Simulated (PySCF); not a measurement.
# C3H3ClF2Ge: results and run times by method

C3H3ClF2Ge (SMILES F[C]1=C[CH](F)[GeH]1[Cl]) has 10 atoms, and is taken here as neutral and with spin multiplicity 1. An NMR calculation at the B97-2/pcSseg-1 level (165 basis functions) took 14 s in PySCF, on 1 thread of an AMD EPYC 7R43 (Zen 3).

Neighbour distances include: Ge–Cl 2.15 Å, Ge–C 1.95 to 2.01 Å, C–F 1.31 to 1.37 Å, C–C 1.35 to 1.50 Å. NMR calculations, computed with PySCF 2.14.0 (with in-house routines). Settings: pcSseg-1 (165 functions); density fitting. Each one ran with 1 thread of an AMD EPYC 7R43 (Zen 3).

| Method | Mean C shielding (ppm) | Mean H shielding (ppm) | HOMO–LUMO gap (eV) | Wall time |
| --- | --- | --- | --- | --- |
| OPBE | 54.6 | 24.99 | 5.07 | 22 s |
| PBE | 42.7 | 24.90 | 4.94 | 23 s |
| B97-2 | 48.8 | 25.22 | 6.93 | 14 s |
| CAM-B3LYP | 42.1 | 25.23 | 9.68 | 20 s |
| ωB97X-D | 47.1 | 25.28 | 10.86 | 20 s |

On like hardware and at like settings, ωB97X-D took about 0.85 times as long as PBE. A ratio under one can come from fewer iterations or a quieter host.

Each time is the wall time of a single run on a shared host, where other jobs can slow it. The results hold for the settings shown, and need not be converged.
